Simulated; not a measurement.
# What PBE and CCSDT(Q) cost for BNHO

BNHO has 4 atoms, and is taken here as neutral and with spin multiplicity 6, which need not be its ground state. A run at the CCSDT(Q)/cc-pVDZ level (47 basis functions) took 87 s, on 1 thread of an Arm Neoverse V1.

Neighbour distances: B–O 1.30 Å, B–N 1.46 Å, N–H 1.02 Å. Single points, computed with an electronic-structure code. Each one ran with 1 thread of an Arm Neoverse V1.

| Method | Basis | Energy (hartree) | Correlation energy (hartree) | Wall time | Notes |
| --- | --- | --- | --- | --- | --- |
| LDA | cc-pVDZ (47 functions) | −153.71769 | – | 2.1 s | unrestricted |
| PBE | cc-pVDZ (47 functions) | −154.83287 | – | 4.5 s | unrestricted |
| r²SCAN | cc-pVDZ (47 functions) | −154.95149 | – | 4.7 s | unrestricted |
| HF | cc-pVDZ (47 functions) | −154.28401 | – | 0.69 s | unrestricted |
| B3LYP | cc-pVDZ (47 functions) | −155.01715 | – | 1.8 s | unrestricted |
| PBE0 | cc-pVDZ (47 functions) | −154.84677 | – | 2.0 s | unrestricted |
| ωB97M-V | cc-pVDZ (47 functions) | −154.95250 | – | 8.0 s | unrestricted |
| B2PLYP | cc-pVDZ (47 functions) | −154.86826 | – | 2.3 s | 3 frozen orbitals; unrestricted |
| RPA@PBE | cc-pVDZ (47 functions) | −154.78445 | −0.53512 | 7.0 s | 3 frozen orbitals; unrestricted |
| MRCISD+Q(5,8) | STO-3G (16 functions) | −152.28832 | – | 1.2 s | restricted open-shell |
| CCSD(T) | cc-pVDZ (47 functions) | −154.61481 | −0.33080 | 9.5 s | 3 frozen orbitals; unrestricted |
| CCSDT | STO-3G (16 functions) | −152.28743 | −0.08112 | 0.57 s | 3 frozen orbitals; restricted open-shell; no search from other starts |
| CCSDT(Q) | cc-pVDZ (47 functions) | −154.61658 | −0.33256 | 87 s | 3 frozen orbitals; unrestricted |

No ratio to PBE/cc-pVDZ is drawn for the higher levels, because of different settings or searches for a lower state. CCSDT(Q)/cc-pVDZ lies 1.77 millihartree below CCSD(T)/cc-pVDZ.

The CCSDT(Q)/cc-pVDZ run was launched with `dft run in.yaml --threads 1 --pin off --events-out ev --progress --plain --max-ram 2393MiB`.

Each time is the wall time of a single run on a shared host, where other jobs can slow it. The program was a development build of December 2026, and later builds may differ in speed. Unless noted, its times include a search for a lower state from other starts. The results hold for the settings shown, and need not be converged.
